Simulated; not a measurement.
# What PBE and CCSD(T) cost for NaSiH3S

NaSiH3S has 6 atoms, and is taken here as neutral and with spin multiplicity 1. A run at the CCSD(T)/def2-TZVPP level (158 basis functions) needed 19 s, on 2 threads of an Arm Neoverse V2. Every run below took under a minute.

Neighbour distances include: Si–S 2.07 Å, Na–S 2.52 Å, Na–Si 2.97 Å, Si–H 1.49 to 1.53 Å. Single points, computed with an electronic-structure code. Settings: def2-TZVPP (158 functions). Each one ran with 2 threads of an Arm Neoverse V2.

| Method | Energy (hartree) | Correlation energy (hartree) | HOMO–LUMO gap (eV) | Wall time | Notes |
| --- | --- | --- | --- | --- | --- |
| PBE-D4 | −851.42659 | – | – | 1.6 s |  |
| r²SCAN-D4 | −851.78620 | – | – | 3.7 s |  |
| B3LYP-D4 | −851.93053 | – | – | 2.2 s |  |
| PBE0-D4 | −851.50645 | – | 4.17 | 2.0 s |  |
| ωB97M-V | −851.80159 | – | – | 8.5 s |  |
| CCSD(T) | −850.69410 | −0.53848 | – | 19 s | 11 frozen orbitals |

At the same numerical settings on the same kind of machine, r²SCAN-D4 took about 2.4 times as long as PBE-D4, ωB97M-V about 5.5 times and CCSD(T) about 12 times.

The CCSD(T) run was launched with `dft run in.yaml --threads 2 --pin off --events-out ev --progress --plain --max-ram 4352MiB`.

Times are wall-clock times, each measured once on a shared host, where other jobs can slow it. The times of the program are those of a development build of December 2026. Unless noted, its times include a search for a lower state from other starts. The results hold for the settings shown, and need not be converged.
